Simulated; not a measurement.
# What PBE and CCSD(T) cost for C2H6AlNOSi

C2H6AlNOSi (SMILES O=[CH][Al]1[NH][CH]1[SiH3]) has 12 atoms, and is taken here as neutral and with spin multiplicity 1. A run at the CCSD(T)/def2-TZVPP level (292 basis functions) took 5.1 min, on 4 threads of an Arm Neoverse V2.

Neighbour distances include: Al–N 1.72 Å, Si–C 1.85 Å, Al–C 1.93 to 2.02 Å, C–O 1.21 Å. Single points, run with an electronic-structure code. Each one ran with 4 threads of an Arm Neoverse V2.

| Method | Basis | Energy (hartree) | Correlation energy (hartree) | HOMO–LUMO gap (eV) | Dipole (D) | Wall time | Notes |
| --- | --- | --- | --- | --- | --- | --- | --- |
| PBE-D4 | def2-TZVPP (292 functions) | −741.22677 | – | 1.93 | 1.54 | 3.3 s | also forces |
| r²SCAN-D4 | def2-TZVPP (292 functions) | −741.58278 | – | 2.28 | 1.57 | 6.5 s | also forces |
| PBE0-D4 | def2-TZVPP (292 functions) | −741.27858 | – | 4.16 | – | 4.2 s |  |
| ωB97M-V | def2-TZVPP (292 functions) | −741.63506 | – | 8.50 | 1.62 | 16 s | also forces |
| ωB97X-V | def2-TZVPP (292 functions) | −741.59548 | – | 8.74 | – | 11 s |  |
| B2PLYP | def2-TZVPP (292 functions) | −741.35118 | – | – | – | 8.0 s | 14 frozen orbitals |
| MP2 | def2-QZVPP (548 functions) | −740.46594 | −1.02429 | – | – | 38 s | 14 frozen orbitals |
| CCSD(T) | def2-TZVPP (292 functions) | −740.45734 | −1.04143 | – | – | 5.1 min | 14 frozen orbitals |

At the same numerical settings on the same kind of machine, r²SCAN-D4/def2-TZVPP took about 2.0 times as long as PBE-D4/def2-TZVPP, and ωB97M-V/def2-TZVPP about 4.9 times. No ratio to PBE-D4/def2-TZVPP is drawn for the other higher levels, since the runs differ in settings.

The CCSD(T)/def2-TZVPP run was launched with `dft run in.yaml --threads 4 --pin off --events-out ev --progress --plain --max-ram 10444MiB`.

Each time is the wall time of a single run on a host shared with other jobs, which makes it rough. The times of the program are those of a development build of December 2026. Unless noted, its times include a search for a lower state from other starts. The results hold for the settings shown, and need not be converged.
